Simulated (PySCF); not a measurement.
# The cost of calculations on Si2H7O

Si2H7O has 10 atoms, and is taken here as neutral and with spin multiplicity 2. A run at the CCSD(T)/def2-TZVP level (147 basis functions) finished in 8.8 min in PySCF, on 2 threads of an Intel Xeon Platinum 8488C (Sapphire Rapids). Every run below took under ten minutes.

Neighbour distances: Si–Si 2.33 Å, Si–O 1.76 Å, Si–H 1.48 to 1.50 Å, O–H 0.98 to 1.20 Å. The geometry comes from a search for a transition state. Single points, run with PySCF 2.14.0. Settings: unrestricted; density fitting. Each run used 2 threads of an Intel Xeon Platinum 8488C (Sapphire Rapids).

| Method | Basis | Energy (hartree) | Correlation energy (hartree) | Dipole (D) | Wall time | Notes |
| --- | --- | --- | --- | --- | --- | --- |
| PBE-D4 | def2-TZVPP (213 functions) | −657.99418 | – | 1.72 | 19 s |  |
| SVWN5 | def2-TZVPP (213 functions) | −655.47445 | – | 1.63 | 12 s |  |
| r²SCAN-D4 | def2-TZVPP (213 functions) | −658.28558 | – | 1.88 | 39 s |  |
| B3LYP-D4 | def2-TZVPP (213 functions) | −658.43780 | – | 1.68 | 17 s |  |
| PBE0-D4 | def2-TZVPP (213 functions) | −658.04978 | – | 1.86 | 3.0 min |  |
| ωB97M-V | def2-TZVPP (213 functions) | −658.27991 | – | 1.87 | 82 s |  |
| PBE-QIDH | def2-TZVPP (213 functions) | −657.85772 | – | – | 2.1 min | 11 frozen orbitals |
| MP2 | def2-TZVPP (213 functions) | −657.27180 | −0.52072 | – | 41 s | 11 frozen orbitals |
| CCSD(T) | def2-TZVP (147 functions) | −657.31670 | −0.56860 | – | 8.8 min | 11 frozen orbitals |

With matching settings and hardware, ωB97M-V/def2-TZVPP took about 4.3 times as long as PBE-D4/def2-TZVPP, PBE-QIDH/def2-TZVPP about 6.5 times and MP2/def2-TZVPP about 2.2 times. No ratio to PBE-D4/def2-TZVPP is drawn for CCSD(T)/def2-TZVP, since the runs differ in settings.

The CCSD(T)/def2-TZVP run was launched with `python input.py`.

Times are wall-clock times, each measured once on a shared host, where other jobs can slow it. The results hold for the settings shown, and need not be converged.
